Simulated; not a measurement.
# What PBE and HSE06 cost for Co2Si

The system is a crystal of composition Co2Si. A run at the HSE06 level (12 atoms, 4×6×4 k mesh) finished in 3.1 min, on 8 threads of an Intel Xeon 6975P-C (Granite Rapids). Every run below took under five minutes.

Cell: 12 atoms, space group Pnma, edges of 4.807, 3.670 and 6.972 Å, angles of 90°, 10.25 Å³ per atom. Single points with forces, stress and populations, computed with an electronic-structure code. Settings: spin-polarised. Each run used 8 threads of an Intel Xeon 6975P-C (Granite Rapids).
- PBEsol (plane waves to 420 eV with PAW (an earlier set); 12×14×8 mesh): 54 s; no gap, pressure 0.0 GPa, largest force 0.005 eV/Å, net moment 1.68 μB
- r²SCAN (plane waves to 500 eV with PAW (an earlier set); 8×10×6 mesh): 61 s; no gap, pressure 4.3 GPa, largest force 0.295 eV/Å, net moment 5.85 μB
- HSE06 (plane waves to 420 eV with PAW (an earlier set); 4×6×4 mesh): 3.1 min; no gap, pressure 5.9 GPa, largest force 0.476 eV/Å, net moment 7.12 μB

No ratio to PBEsol is drawn for r²SCAN or HSE06, since the runs differ in settings.

Starting cell: 12 atoms, space group Pnma, edges of 4.856, 3.705 and 6.967 Å, angles of 90°, 10.44 Å³ per atom. Relaxations of cell and atoms, run with an electronic-structure code. Further output: populations. Settings: spin-polarised.
- PBE (plane waves to 420 eV with PAW; 4×6×4 mesh): 1.9 min on 4 threads of an Intel Xeon at 2.7 GHz; relaxed volume 10.64 Å³/atom, no gap, net moment 2.72 μB
- r²SCAN (plane waves to 500 eV with PAW (an earlier set); 8×10×6 mesh): 3.1 min on 8 threads of an Intel Xeon Platinum 8488C (Sapphire Rapids); relaxed volume 10.43 Å³/atom, no gap, net moment 6.02 μB

No cost ratio is given, since the runs differ in hardware and settings.

The HSE06 run was launched with `dft run input.yaml --threads 8 --pin off --max-ram 22528MiB --backend cpu --events-out ev --progress --plain --runs-dir out`.

Each time is the wall time of a single run on a shared host, where other jobs can slow it. The program was a development build of December 2026, and later builds may differ in speed. With spin, its times can include a search for a lower state. Some runs may not have reached the lowest state. The results hold for the settings shown, and need not be converged.
